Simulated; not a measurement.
# How long does PBE0 take for AlBPN?

AlBPN has 4 atoms, and is taken here as neutral and with spin multiplicity 1. A run at the PBE0/def2-TZVPD level (160 basis functions) finished in 6.9 s, on 2 threads of an Arm Neoverse V1.

Neighbour distances include: Al–P 2.35 Å, Al–N 1.79 Å, B–P 1.82 Å, Al–B 2.29 Å. Single points, computed with an electronic-structure code. Each one ran with 2 threads of an Arm Neoverse V1.
- r²SCAN-D4 (def2-SVP, 64 functions; no search from other starts): 7.5 s; energy −662.95890 hartree
- HF (STO-3G, 28 functions): 0.28 s; energy −653.88832 hartree

No ratio is drawn from the two times, since the runs differ in settings.

Another geometry was used too. Neighbour distances include: Al–P 2.46 Å, Al–N 1.86 Å, B–P 1.86 Å, Al–B 2.08 Å. Single point, computed with an electronic-structure code. Settings: def2-TZVPD (160 functions). PBE0 took 6.9 s on 2 threads of an Arm Neoverse V1. Result: energy −663.01436 hartree.

The PBE0/def2-TZVPD run was launched with `dft run input.yaml --threads 2 --pin off --max-ram 4350MiB --events-out events.jsonl --progress --plain --runs-dir runs`.

Each time is the wall time of a single run on a shared host, where other jobs can slow it. The program was a development build of December 2026, and later builds may differ in speed. Unless noted, its times include a search for a lower state from other starts. Results belong to these settings; their convergence is not shown here.
